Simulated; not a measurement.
# Timings for C4H8SSi: r²SCAN, CCSD(T) and more

C4H8SSi (SMILES C#CC(S)[SiH2]C) has 14 atoms, and is taken here as neutral and with spin multiplicity 1. A run at the CCSD(T)/def2-SVP level (132 basis functions) needed 44 s, on 2 threads of an Arm Neoverse N1.

Neighbour distances include: C–S 1.86 Å, Si–C 1.88 to 1.92 Å, C–C 1.21 to 1.45 Å, S–H 1.35 Å. Single points, computed with an electronic-structure code. Each run used 2 threads of an Arm Neoverse N1.

| Method | Basis | Energy (hartree) | Correlation energy (hartree) | Wall time | Notes |
| --- | --- | --- | --- | --- | --- |
| MP2 | def2-TZVPP (320 functions) | −843.56744 | −0.95489 | 23 s | 14 frozen orbitals |
| CCSD(T) | def2-SVP (132 functions) | −843.06637 | −0.86772 | 44 s | 14 frozen orbitals |

No ratio is drawn from the two times, since the runs differ in settings.

Another geometry was used too. Neighbour distances include: C–S 1.85 Å, Si–C 1.89 to 1.93 Å, C–C 1.20 to 1.43 Å, S–H 1.34 Å. Single point, run with an electronic-structure code. Settings: def2-SVP (132 functions); no search from other starts. r²SCAN-D4 took 5.7 s on 2 threads of an Arm Neoverse N1. Result: energy −844.37000 hartree, HOMO–LUMO gap 5.23 eV.

The CCSD(T)/def2-SVP run was launched with `dft run input.yaml --threads 2 --pin off --max-ram 5220MiB --events-out events.jsonl --progress --plain --runs-dir runs`.

Each time is the wall time of a single run on a shared host, where other jobs can slow it. The program was a development build of December 2026, and later builds may differ in speed. Unless noted, its times include a search for a lower state from other starts. The results hold for the settings shown, and need not be converged.
